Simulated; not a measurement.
# What PBE and CCSD(T) cost for C4H2O4Ru

C4H2O4Ru has 11 atoms, and is taken here with a charge of +1 and with spin multiplicity 2. A run at the CCSD(T)/def2-TZVPP level (332 basis functions) took 6.0 min, on one NVIDIA H100 GPU and 2 threads of an AMD EPYC 7R13 (Zen 3). Every run below took under ten minutes.

Neighbour distances: Ru–C 1.93 to 1.96 Å, C–O 1.14 Å, Ru–H 1.64 Å. The geometry need not be a minimum. Single points, run with an electronic-structure code. Settings: unrestricted; core potential. Each one ran with one NVIDIA H100 GPU and 2 threads of an AMD EPYC 7R13 (Zen 3).

| Method | Basis | Energy (hartree) | Correlation energy (hartree) | Wall time | Notes |
| --- | --- | --- | --- | --- | --- |
| PBE | def2-TZVP (300 functions) | −548.93517 | – | 12 s |  |
| r²SCAN | def2-TZVP (300 functions) | −549.20319 | – | 15 s |  |
| B3LYP | def2-TZVP (300 functions) | −549.39850 | – | 12 s |  |
| PBE0 | def2-TZVP (300 functions) | −548.85280 | – | 17 s |  |
| ωB97M-V | def2-TZVP (300 functions) | −549.17239 | – | 17 s |  |
| B2PLYP | def2-TZVP (300 functions) | −548.87870 | – | 15 s | 12 frozen orbitals |
| MP2 | def2-QZVPP (604 functions) | −548.15795 | −1.99426 | 35 s | 12 frozen orbitals |
| CCSD(T) | def2-TZVPP (332 functions) | −548.06222 | −1.92236 | 6.0 min | 12 frozen orbitals |

No ratio to PBE/def2-TZVP is drawn for the higher levels, because of different settings or searches for a lower state.

The CCSD(T)/def2-TZVPP run was launched with `dft run in.yaml --threads 2 --pin off --events-out ev --progress --plain --max-ram 34560MiB --backend cuda --devices 0, --max-vram 37GiB`.

Times are wall-clock times, each measured once on a host shared with other jobs, which makes it rough. Other jobs may have used the GPU too. The program was a development build of December 2026, and later builds may differ in speed. Unless noted, its times include a search for a lower state from other starts. The results hold for the settings shown, and need not be converged.
